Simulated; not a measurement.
V3 at 8 levels of theory: results, times and hardware

V3 has 3 atoms, and is taken here with a charge of +1 and with spin multiplicity 1. A run at the MP2/def2-TZVP level (135 basis functions) needed 11 s, on 4 threads of an Intel Xeon 6975P-C (Granite Rapids), building on an earlier run. Every run below took under a minute.

Neighbour distances: V–V 1.74 to 2.22 Å. Single points, computed with an electronic-structure code. Settings: no search from other starts. Hardware for each run: 4 threads of an Intel Xeon 6975P-C (Granite Rapids).

Method     Basis                      Energy (hartree)  Correlation energy (hartree)  HOMO–LUMO gap (eV)  Wall time  Notes
PBE-D4     def2-TZVP (135 functions)  −2830.98729       –                             –                   1.9 s      started from an earlier run
r²SCAN-D4  def2-TZVP (135 functions)  −2831.50227       –                             0.41                2.2 s      started from an earlier run; also forces
HF         STO-3G (54 functions)      −2798.69084       –                             8.52                0.55 s
B3LYP-D4   def2-TZVP (135 functions)  −2831.60309       –                             2.07                1.5 s      started from an earlier run
PBE0-D4    def2-TZVP (135 functions)  −2830.89011       –                             2.55                1.9 s      started from an earlier run
ωB97M-V    def2-TZVP (135 functions)  −2831.28166       –                             6.20                16 s       started from an earlier run
PBE-QIDH   def2-TZVP (135 functions)  −2830.47035       –                             –                   5.5 s      15 frozen orbitals; started from an earlier run
MP2        def2-TZVP (135 functions)  −2829.19733       −1.29764                      –                   11 s       15 frozen orbitals; started from an earlier run

No ratio to PBE-D4/def2-TZVP is drawn for the higher levels, because of different settings or a start from an earlier run.

The MP2/def2-TZVP run was launched with:
    dft run in.yaml --threads 4 --pin off --events-out ev --progress --plain --max-ram 3916MiB

Each time is the wall time of a single run on a host shared with other jobs, which makes it rough. The program was a development build of December 2026, and later builds may differ in speed. Results belong to these settings; their convergence is not shown here.
